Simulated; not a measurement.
# Timings for C5H7NO: HF and r²SCAN

C5H7NO (SMILES N#CC1CCCO1) has 14 atoms, and is taken here as neutral and with spin multiplicity 1. A run at the r²SCAN-D4/def2-SVP level (133 basis functions) needed 1.7 s, on 4 threads of an Arm Neoverse V1. Every run below took under ten seconds.

Neighbour distances: C–O 1.41 to 1.42 Å, C–N 1.14 Å, C–C 1.46 to 1.55 Å, C–H 1.09 to 1.10 Å. Single points, run with an electronic-structure code. Hardware for each run: 4 threads of an Arm Neoverse V1.

| Method | Basis | Energy (hartree) | Wall time | Notes |
| --- | --- | --- | --- | --- |
| r²SCAN-D4 | def2-SVP (133 functions) | −324.25559 | 1.7 s | no search from other starts |
| HF | STO-3G (42 functions) | −318.69103 | 0.16 s |  |

No ratio is drawn from the two times, since the runs differ in settings.

The r²SCAN-D4/def2-SVP run was launched with `dft run input.yaml --threads 4 --pin off --max-ram 7830MiB --events-out events.jsonl --progress --plain --runs-dir runs`.

Each time is the wall time of a single run on a host shared with other jobs, which makes it rough. The program was a development build of December 2026, and later builds may differ in speed. Unless noted, its times include a search for a lower state from other starts. The results hold for the settings shown, and need not be converged.
